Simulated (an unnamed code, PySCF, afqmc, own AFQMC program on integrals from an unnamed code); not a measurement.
# AlSiH3ClF at 11 levels of theory: results, times and hardware

AlSiH3ClF has 7 atoms, and is taken here as neutral and with spin multiplicity 1.

Neighbour distances: Al–Cl 2.10 Å, Al–Si 2.43 Å, Al–F 1.66 Å, Si–H 1.49 to 1.50 Å. Single points, computed with the unnamed code.

| Method | Basis | Energy (hartree) | Correlation energy (hartree) | Wall time | Hardware | Notes |
| --- | --- | --- | --- | --- | --- | --- |
| PBE | def2-TZVP (160 functions) | −1093.41296 | – | 4.6 s | 1 thread, AMD EPYC 7R13 (Zen 3) | unrestricted |
| r²SCAN | def2-TZVP (160 functions) | −1093.86435 | – | 11 s | 1 thread, AMD EPYC 7R13 (Zen 3) | unrestricted |
| HF | def2-TZVP (160 functions) | −1091.76501 | – | 13 s | 1 × NVIDIA H100 + 1 thread, AMD EPYC 7R13 (Zen 3) | unrestricted |
| B3LYP | def2-TZVP (160 functions) | −1094.05189 | – | 7.0 s | 1 thread, AMD EPYC 7R13 (Zen 3) | unrestricted |
| PBE0 | def2-TZVP (160 functions) | −1093.50357 | – | 7.0 s | 1 thread, AMD EPYC 7R13 (Zen 3) | unrestricted |
| ωB97M-V | def2-TZVP (160 functions) | −1093.89785 | – | 19 s | 1 thread, AMD EPYC 7R13 (Zen 3) | unrestricted |
| B2PLYP | def2-TZVP (160 functions) | −1093.56653 | – | 9.0 s | 1 thread, AMD EPYC 7R13 (Zen 3) | 16 frozen orbitals; unrestricted |
| CCSD(T) | def2-TZVPP (199 functions) | −1092.46964 | −0.70392 | 3.9 s | 1 × NVIDIA H100 + 1 thread, AMD EPYC 7R13 (Zen 3) | 16 frozen orbitals |
| CCSD(T) | def2-QZVPP (357 functions) | −1092.56185 | −0.76228 | 11 s | 1 × NVIDIA H100 + 1 thread, AMD EPYC 7R13 (Zen 3) | 16 frozen orbitals |

No ratio to PBE/def2-TZVP is drawn for the higher levels, because of different hardware or settings or searches for a lower state. A busy host probably lengthened the run of HF/def2-TZVP.

The geometry is the same as above. Single point, computed with afqmc (an in-house AFQMC program). Settings: def2-TZVP (160 functions); 24 correlated electrons; integrals made beforehand. AFQMC/CISD (phaseless, with the CISD trial state; statistical error 0.34 millihartree) result: energy −1092.45906 hartree.

Neighbour distances at the start: Al–Cl 2.15 Å, Al–Si 2.35 Å, Al–F 1.85 Å, Si–H 1.44 to 1.51 Å. Geometry optimisations, run with the unnamed code.

| Method | Basis | Energy (hartree) | Dipole (D) | Wall time | Hardware |
| --- | --- | --- | --- | --- | --- |
| PBE0 | def2-SVP (83 functions) | −1093.03047 | 1.68 | 11 s | 1 × NVIDIA H100 + 1 thread, AMD EPYC 7R13 (Zen 3) |
| PBE0-D4 | cc-pVDZ (83 functions) | −1093.42824 | 2.02 | 29 s | 1 thread, Arm Neoverse V2 |

No cost ratio is given, since the runs differ in hardware and settings.

Another geometry was used too. Neighbour distances: Al–Cl 2.09 Å, Al–Si 2.43 Å, Al–F 1.64 Å, Si–H 1.49 Å. Single points, run with PySCF 2.14.0. Hardware for each run: 1 thread of an Intel Xeon at 2.7 GHz.

| Method | Basis | Energy (hartree) | Correlation energy (hartree) | HOMO–LUMO gap (eV) | Dipole (D) | Notes |
| --- | --- | --- | --- | --- | --- | --- |
| TPSS | pcseg-1 (83 functions) | −1093.92495 | – | 5.31 | 1.83 | also forces |
| HF | def2-SVP (83 functions) | −1091.29019 | – | 12.46 | 1.62 | also forces |
| PBE0 | def2-SVP (83 functions) | −1093.03017 | – | 6.93 | 1.56 | also forces |
| CCSD(T) | def2-SVP (83 functions) | −1091.81836 | −0.52817 | – | – | 16 frozen orbitals |

The AFQMC/CISD/def2-TZVP run was launched with `afqmc ham --method phaseless --trial cisd --walkers 1000 --populations 20 --least-time 60 --time-step 0.005 --steps-per-block 50 --equilibration-blocks 28 --max-blocks 4000 --target-error 0.0003 --factor-cut 1e-05 --seed 5304 --release-times 0.21,0.42,0.63,0.9 --release-step 0.03 --release-every 5 --taylor-order 6`.

Each time is the wall time of a single run on a shared host, where other jobs can slow it. Other jobs may have used the GPU too. The times of the unnamed code are those of a development build of December 2026. Unless noted, its times include a search for a lower state from other starts. Results belong to these settings; their convergence is not shown here.
